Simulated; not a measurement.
How long does HSE06 take for Mg6Ga16Al2O32?

The system is a supercell of composition Mg6Ga16Al2O32. A run at the HSE06 level (56 atoms, 1×1×1 shifted k mesh) needed 17 s, on one NVIDIA GB300 GPU and 8 threads of an Arm Neoverse V2.

Cell: 56 atoms, edges of 8.360 Å, angles of 90°, 10.43 Å³ per atom. Single point with forces, populations and analysis of states, computed with an electronic-structure code. Settings: plane waves to 420 eV with PAW; a 1×1×1 shifted k mesh; no spin polarisation; symmetry off. HSE06 took 17 s on one NVIDIA GB300 GPU and 8 threads of an Arm Neoverse V2. Result: gap 1.99 eV, largest force 0.143 eV/Å.

At one k point in this cell, the results of HSE06 may be off.

Starting cell: 56 atoms, edges of 8.360 Å, angles of 90°, 10.43 Å³ per atom. Its atoms' positions may differ from those above. Relaxation of the atoms, run with an electronic-structure code. Further output: populations. Settings: plane waves to 420 eV with PAW; a 1×1×1 shifted k mesh; no spin polarisation; symmetry off. PBEsol took 5.3 s on one NVIDIA GB300 GPU and 8 threads of an Arm Neoverse V2. Result: gap 1.61 eV.

The HSE06 run was launched with:
    dft run in.yaml --threads 8 --pin off --max-ram 118750MiB --runs-dir r --events-out ev --progress --plain --backend cuda --devices 0,

Times are wall-clock times, each measured once on a shared host, where other jobs can slow it. Other jobs may have used the GPU too. The times of the program are those of a development build of December 2026. Gaps lie between the cell's highest filled and lowest empty level on the k mesh. The 1×1×1 mesh is coarse, and a denser one would cost more. The results hold for the settings shown, and need not be converged.
